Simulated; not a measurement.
# The cost of calculations on AlSiNHO

AlSiNHO (SMILES [N]1[Al]2[O][SiH]12) has 5 atoms, and is taken here as neutral and with spin multiplicity 2. A run at the r²SCAN-D4/def2-SVP level (69 basis functions) needed 6.3 s, on 1 thread of an Intel Xeon at 2.5 GHz (Skylake/Cascade Lake).

Neighbour distances include: Al–Si 2.40 Å, Si–O 1.64 Å, Al–O 1.81 Å, Si–N 1.66 Å. Single points, run with an electronic-structure code. Settings: unrestricted. Each run used 1 thread of an Intel Xeon at 2.5 GHz (Skylake/Cascade Lake).

| Method | Basis | Energy (hartree) | Wall time | Notes |
| --- | --- | --- | --- | --- |
| r²SCAN-D4 | def2-SVP (69 functions) | −662.11046 | 6.3 s | no search from other starts |
| HF | STO-3G (29 functions) | −652.69946 | 3.9 s |  |

No cost ratio is given, since the runs differ in settings. ⟨S²⟩ of the unrestricted determinant reaches 1.34, against 0.75 for a pure spin state.

The r²SCAN-D4/def2-SVP run was launched with `dft run input.yaml --threads 1 --pin off --max-ram 2610MiB --events-out events.jsonl --progress --plain --runs-dir runs`.

Times are wall-clock times, each measured once on a shared host, where other jobs can slow it. The program was a development build of December 2026, and later builds may differ in speed. Unless noted, its times include a search for a lower state from other starts. Results belong to these settings; their convergence is not shown here.
